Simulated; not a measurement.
# CH2ClSi: results and run times by method

CH2ClSi has 5 atoms, and is taken here with a charge of +1 and with spin multiplicity 1. A run at the CCSD(T)/def2-TZVPP level (143 basis functions) took 12 s, on 2 threads of an Arm Neoverse V1. Every run below took under a minute.

Neighbour distances: C–Cl 1.56 Å, Si–C 1.68 Å, Cl–H 1.38 Å. Single points, run with an electronic-structure code. Settings: def2-TZVPP (143 functions). Each run used 2 threads of an Arm Neoverse V1.

| Method | Energy (hartree) | Correlation energy (hartree) | HOMO–LUMO gap (eV) | Wall time | Notes |
| --- | --- | --- | --- | --- | --- |
| PBE-D4 | −788.08677 | – | – | 1.4 s |  |
| r²SCAN-D4 | −788.37373 | – | – | 3.3 s |  |
| B3LYP-D4 | −788.49492 | – | – | 2.1 s |  |
| PBE0-D4 | −788.13321 | – | 4.35 | 1.9 s |  |
| ωB97M-V | −788.38670 | – | – | 7.0 s |  |
| CCSD(T) | −787.42032 | −0.52672 | – | 12 s | 11 frozen orbitals |

With matching settings and hardware, r²SCAN-D4 took about 2.4 times as long as PBE-D4, ωB97M-V about 5.2 times and CCSD(T) about 8.5 times.

The CCSD(T) run was launched with `dft run in.yaml --threads 2 --pin off --events-out ev --progress --plain --max-ram 4352MiB`.

Times are wall-clock times, each measured once on a shared host, where other jobs can slow it. The program was a development build of December 2026, and later builds may differ in speed. Unless noted, its times include a search for a lower state from other starts. Results belong to these settings; their convergence is not shown here.
